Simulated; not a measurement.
# AlBNH5 at 6 levels of theory: results, times and hardware

AlBNH5 has 8 atoms, and is taken here as neutral and with spin multiplicity 1. A run at the CCSD(T)/def2-TZVPP level (174 basis functions) took 35 s, on 2 threads of an AMD EPYC 7R43 (Zen 3).

Neighbour distances include: Al–B 2.14 Å, B–N 1.39 Å, Al–H 1.59 to 1.60 Å, N–H 1.01 Å. Single points, run with an electronic-structure code. Settings: def2-TZVPP (174 functions). Each run used 2 threads of an AMD EPYC 7R43 (Zen 3).

| Method | Energy (hartree) | Correlation energy (hartree) | HOMO–LUMO gap (eV) | Wall time | Notes |
| --- | --- | --- | --- | --- | --- |
| PBE-D4 | −324.82319 | – | – | 2.6 s |  |
| r²SCAN-D4 | −324.99534 | – | – | 4.2 s |  |
| B3LYP-D4 | −325.12005 | – | – | 3.5 s |  |
| PBE0-D4 | −324.85935 | – | 5.05 | 3.3 s |  |
| ωB97M-V | −325.01270 | – | – | 9.5 s |  |
| CCSD(T) | −324.45943 | −0.45243 | – | 35 s | 7 frozen orbitals |

On like hardware and at like settings, r²SCAN-D4 took about 1.6 times as long as PBE-D4, ωB97M-V about 3.7 times and CCSD(T) about 13 times.

The CCSD(T) run was launched with `dft run in.yaml --threads 2 --pin off --events-out ev --progress --plain --max-ram 4352MiB`.

Times are wall-clock times, each measured once on a shared host, where other jobs can slow it. The program was a development build of December 2026, and later builds may differ in speed. Unless noted, its times include a search for a lower state from other starts. The results hold for the settings shown, and need not be converged.
